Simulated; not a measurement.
# Timings for AlSi2H7O3: PBE, MP2 and more

AlSi2H7O3 has 13 atoms, and is taken here as neutral and with spin multiplicity 3, which need not be its ground state. A run at the MP2/def2-QZVPP level (591 basis functions) took 67 s, on one NVIDIA H100 GPU and 1 thread of an AMD EPYC 7R13 (Zen 3). Every run below took under five minutes.

Neighbour distances: Si–O 1.65 Å, Al–O 1.68 to 1.69 Å, Si–H 1.49 to 1.50 Å, O–H 0.96 Å. The geometry need not be a minimum. Single points, computed with an electronic-structure code. Settings: unrestricted. Each run used one NVIDIA H100 GPU and 1 thread of an AMD EPYC 7R13 (Zen 3).

| Method | Basis | Energy (hartree) | Correlation energy (hartree) | Wall time | Notes |
| --- | --- | --- | --- | --- | --- |
| PBE | def2-TZVP (246 functions) | −1050.78523 | – | 50 s |  |
| r²SCAN | def2-TZVP (246 functions) | −1051.27751 | – | 35 s |  |
| B3LYP | def2-TZVP (246 functions) | −1051.52992 | – | 17 s |  |
| PBE0 | def2-TZVP (246 functions) | −1050.83796 | – | 22 s |  |
| ωB97M-V | def2-TZVP (246 functions) | −1051.29219 | – | 31 s |  |
| B2PLYP | def2-TZVP (246 functions) | −1050.92052 | – | 18 s | 18 frozen orbitals |
| MP2 | def2-TZVPP (317 functions) | −1049.62228 | −0.98655 | 37 s | 18 frozen orbitals |
| MP2 | def2-QZVPP (591 functions) | −1049.74413 | −1.06419 | 67 s | 18 frozen orbitals |

No ratio to PBE/def2-TZVP is drawn for the higher levels, because of different settings or searches for a lower state.

The MP2/def2-QZVPP run was launched with `dft run in.yaml --threads 1 --pin off --events-out ev --progress --plain --max-ram 24576MiB --backend cuda --devices 0, --max-vram 18GiB`.

Each time is the wall time of a single run on a shared host, where other jobs can slow it. Other jobs may have used the GPU too. The times of the program are those of a development build of December 2026. Unless noted, its times include a search for a lower state from other starts. The results hold for the settings shown, and need not be converged.
